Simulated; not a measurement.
Zn6H18S6 at 2 levels of theory: results, times and hardware

Zn6H18S6 has 30 atoms, and is taken here as neutral and with spin multiplicity 3, which need not be its ground state. A run at the PBE0-D4/def2-TZVP level (618 basis functions) needed 18 s, on one NVIDIA H100 GPU and 2 threads of an AMD EPYC 7R13 (Zen 3). Every run below took under a minute.

Neighbour distances: Zn–S 2.38 to 2.74 Å, Zn–H 1.55 to 1.57 Å, S–H 1.36 Å. No bond of normal length joins its 7 pieces, which come within 0.78 Å. Single points, computed with an electronic-structure code. Settings: def2-TZVP (618 functions); unrestricted; no search from other starts; density fitting. Each one ran with one NVIDIA H100 GPU and 2 threads of an AMD EPYC 7R13 (Zen 3).

Method   Energy (hartree)  Wall time  Notes
PBE-D4   −13073.81020      12 s       started from an earlier run
PBE0-D4  −13074.10465      18 s

No cost ratio is given, since the runs differ in settings.

The PBE0-D4 run was launched with:
    dft run in.yaml --threads 2 --pin off --events-out ev --progress --plain --max-ram 32768MiB --backend cuda --devices 0, --max-vram 18GiB

Each time is the wall time of a single run on a host shared with other jobs, which makes it rough. Other jobs may have used the GPU too. The program was a development build of December 2026, and later builds may differ in speed. The results hold for the settings shown, and need not be converged.
